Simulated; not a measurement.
# AlH3Te: results and run times by method

AlH3Te (SMILES [AlH2][TeH]) has 5 atoms, and is taken here as neutral and with spin multiplicity 1. A run at the CCSD(T)/def2-TZVPP level (134 basis functions) needed 14 s, on 2 threads of an Arm Neoverse V1. Every run below took under a minute.

Neighbour distances: Al–Te 2.52 Å, Te–H 1.66 Å, Al–H 1.58 Å. Single points, run with an electronic-structure code. Settings: def2-TZVPP (134 functions); core potential. Hardware for each run: 2 threads of an Arm Neoverse V1.

| Method | Energy (hartree) | Correlation energy (hartree) | HOMO–LUMO gap (eV) | Wall time | Notes |
| --- | --- | --- | --- | --- | --- |
| PBE-D4 | −512.12906 | – | – | 1.1 s |  |
| r²SCAN-D4 | −512.35441 | – | – | 2.6 s |  |
| B3LYP-D4 | −512.40213 | – | – | 1.6 s |  |
| PBE0-D4 | −512.17407 | – | 5.24 | 1.5 s |  |
| ωB97M-V | −512.22148 | – | – | 6.0 s |  |
| CCSD(T) | −511.25905 | −0.56286 | – | 14 s | 9 frozen orbitals |

On like hardware and at like settings, r²SCAN-D4 took about 2.3 times as long as PBE-D4, ωB97M-V about 5.5 times and CCSD(T) about 12 times.

The CCSD(T) run was launched with `dft run in.yaml --threads 2 --pin off --events-out ev --progress --plain --max-ram 4352MiB`.

Each time is the wall time of a single run on a host shared with other jobs, which makes it rough. The times of the program are those of a development build of December 2026. Unless noted, its times include a search for a lower state from other starts. Results belong to these settings; their convergence is not shown here.
